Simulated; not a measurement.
# Li3Sn: results and run times by method

The system is a crystal of composition Li3Sn. A relaxation of cell and atoms at the r²SCAN level (4 atoms, 12×12×12 k mesh) finished in 52 s, on 1 thread of an Arm Neoverse V1.

Starting cell: 4 atoms, space group Fm-3m, edges of 4.627 Å, angles of 60°, 17.51 Å³ per atom. Relaxations of cell and atoms, computed with an electronic-structure code. Further output: fields on a grid. Settings: a 12×12×12 k mesh; no spin polarisation.
- PBE-D3(BJ) (plane waves to 420 eV with PAW): 25 s on 1 thread of an Intel Xeon Platinum 8259CL (Cascade Lake); relaxed volume 16.34 Å³/atom, no gap
- r²SCAN (plane waves to 500 eV with PAW): 52 s on 1 thread of an Arm Neoverse V1; relaxed volume 17.71 Å³/atom, no gap

No cost ratio is given, since the runs differ in hardware and settings.

The r²SCAN run was launched with `dft run input.yaml --threads 1 --pin off --max-ram 2560MiB --backend cpu --events-out ev --progress --plain --runs-dir out`.

Each time is the wall time of a single run on a shared host, where other jobs can slow it. The times of the program are those of a development build of December 2026. Results belong to these settings; their convergence is not shown here.
